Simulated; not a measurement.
# What PBEsol and HSE06 cost for AuSi215

The system is a supercell of composition AuSi215 with a charge of +2 per cell. A run at the HSE06 level (216 atoms, 1×1×1 shifted k mesh) needed 8.0 min, on one NVIDIA GB200 GPU and 8 threads of an Arm Neoverse V2. Every run below took under ten minutes.

Cell: 216 atoms, edges of 16.298 Å, angles of 90°, 20.04 Å³ per atom. Single point with forces, populations and analysis of states, run with an electronic-structure code. Settings: plane waves to 420 eV with PAW; a 1×1×1 shifted k mesh; spin-polarised; symmetry off. HSE06 took 8.0 min on one NVIDIA GB200 GPU and 8 threads of an Arm Neoverse V2. Result: largest force 0.351 eV/Å.

At one k point in this cell, the results of HSE06 may be off.

Starting cell: 216 atoms, edges of 16.298 Å, angles of 90°, 20.04 Å³ per atom. Its atoms' positions may differ from those above. Relaxation of the atoms, run with an electronic-structure code. Further output: populations. Settings: plane waves to 420 eV with PAW; a 1×1×1 shifted k mesh; spin-polarised; symmetry off. PBEsol took 20 s on one NVIDIA GB200 GPU and 8 threads of an Arm Neoverse V2. Result: gap 0.17 eV, net moment 1.00 μB.

The HSE06 run was launched with `dft run in.yaml --threads 8 --pin off --max-ram 118750MiB --runs-dir r --events-out ev --progress --plain --backend cuda --devices 0, --max-vram 170GiB`.

Each time is the wall time of a single run on a shared host, where other jobs can slow it. Other jobs may have used the GPU too. The times of the program are those of a development build of December 2026. With spin, its times can include a search for a lower state. Gaps lie between the cell's highest filled and lowest empty level on the k mesh. The results hold for the settings shown, and need not be converged.
